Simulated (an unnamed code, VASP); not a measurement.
# How long does r²SCAN take for K3BiCl6?

The system is a crystal of composition K3BiCl6. A relaxation of cell and atoms at the r²SCAN+rVV10 level (10 atoms, 4×4×4 k mesh) took 2.9 min in the unnamed code, on 4 threads of an Arm Neoverse V2.

Starting cell: 10 atoms, space group C2, edges of 7.511, 7.511 and 7.655 Å, angles of 100.1°, 100.1° and 117.9°, 35.90 Å³ per atom. Relaxation of cell and atoms, run with the unnamed code. Settings: plane waves to 500 eV with PAW; a 4×4×4 k mesh; no spin polarisation. r²SCAN+rVV10 took 2.9 min on 4 threads of an Arm Neoverse V2. Result: relaxed volume 34.59 Å³/atom, gap 4.65 eV.

The cell is the same as at the start above. Single point with forces and stress, run with VASP 6.6.1. Settings: plane waves to 500 eV with PAW (Bi_d, Cl, K_sv); a 4×4×4 k mesh; no spin polarisation; PBEsol. Result: gap 4.22 eV, pressure 0.0 GPa, largest force 0.008 eV/Å.

The r²SCAN+rVV10 run was launched with `dft run input.yaml --threads 4 --pin off --max-ram 4608MiB --backend cpu --events-out ev --progress --plain --runs-dir out`.

Each time is the wall time of a single run on a host shared with other jobs, which makes it rough. The times of the unnamed code are those of a development build of December 2026. Gaps are read on the k mesh, which can miss the band edges. The results hold for the settings shown, and need not be converged.
